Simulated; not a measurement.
# C4Si at 7 levels of theory: results, times and hardware

C4Si has 5 atoms, and is taken here as neutral and with spin multiplicity 5, which need not be its ground state. A run at the CCSD(T)/def2-TZVPP level (166 basis functions) finished in 48 s, on 4 threads of an Intel Xeon 6975P-C (Granite Rapids), building on an earlier run.

Neighbour distances: Si–C 1.76 Å, C–C 1.28 to 1.33 Å. Single points, run with an electronic-structure code. Settings: unrestricted; no search from other starts. Each one ran with 4 threads of an Intel Xeon 6975P-C (Granite Rapids).

| Method | Basis | Energy (hartree) | Correlation energy (hartree) | Wall time | Notes |
| --- | --- | --- | --- | --- | --- |
| LDA | def2-TZVP (161 functions) | −439.03233 | – | 2.2 s | started from an earlier run |
| PBE-D4 | def2-TZVP (161 functions) | −441.26857 | – | 5.5 s | started from an earlier run |
| r²SCAN-D4 | def2-TZVP (161 functions) | −441.48872 | – | 22 s | started from an earlier run |
| HF | STO-3G (29 functions) | −434.78214 | – | 1.6 s |  |
| PBE0-D4 | def2-TZVP (161 functions) | −441.28180 | – | 2.3 s | started from an earlier run |
| MP2 | def2-TZVP (161 functions) | −440.68760 | −0.56948 | 23 s | 9 frozen orbitals; started from an earlier run |
| CCSD(T) | def2-TZVPP (166 functions) | −440.78220 | −0.66398 | 48 s | 9 frozen orbitals; started from an earlier run |

No ratio to PBE-D4/def2-TZVP is drawn for the higher levels, because of different settings or a start from an earlier run. ⟨S²⟩ of the unrestricted determinant reaches 6.28, against 6.00 for a pure spin state. The T1 diagnostic reaches 0.058, so coupled cluster is less dependable here than usual.

The CCSD(T)/def2-TZVPP run was launched with `dft run in.yaml --threads 4 --pin off --events-out ev --progress --plain --max-ram 4787MiB`.

Times are wall-clock times, each measured once on a shared host, where other jobs can slow it. The times of the program are those of a development build of December 2026. Results belong to these settings; their convergence is not shown here.
